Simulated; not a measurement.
# How long does BHLYP take for C4H12AlN?

C4H12AlN has 18 atoms, and is taken here as neutral and with spin multiplicity 3, which need not be its ground state. A run at the BHLYP/ANO-RCC-VTZP level (352 basis functions) took 45 s, on 4 threads of an Intel Xeon 6975P-C (Granite Rapids). Every run below took under a minute.

Neighbour distances include: Al–N 1.78 Å, Al–C 1.97 Å, C–C 1.53 to 1.54 Å, N–H 1.02 Å. Single point, computed with an electronic-structure code. Settings: aug-cc-pVDZ (250 functions); unrestricted; no search from other starts. PBEsol-D4 took 22 s on 4 threads of an Arm Neoverse V2. Result: energy −454.86530 hartree.

Another geometry was used too. Neighbour distances include: Al–N 1.74 Å, Al–C 2.01 to 2.04 Å, C–C 1.45 to 1.56 Å, N–H 0.95 to 1.07 Å. The geometry need not be a minimum. Single point with forces, run with an electronic-structure code. Settings: ANO-RCC-VTZP (352 functions); unrestricted. BHLYP took 45 s on 4 threads of an Intel Xeon 6975P-C (Granite Rapids). Result: energy −457.15651 hartree, dipole 3.17 D.

The BHLYP/ANO-RCC-VTZP run was launched with `dft run in.yaml --threads 4 --pin off --events-out ev --progress --plain --max-ram 11315MiB`.

Times are wall-clock times, each measured once on a shared host, where other jobs can slow it. The times of the program are those of a development build of December 2026. Unless noted, its times include a search for a lower state from other starts. Results belong to these settings; their convergence is not shown here.
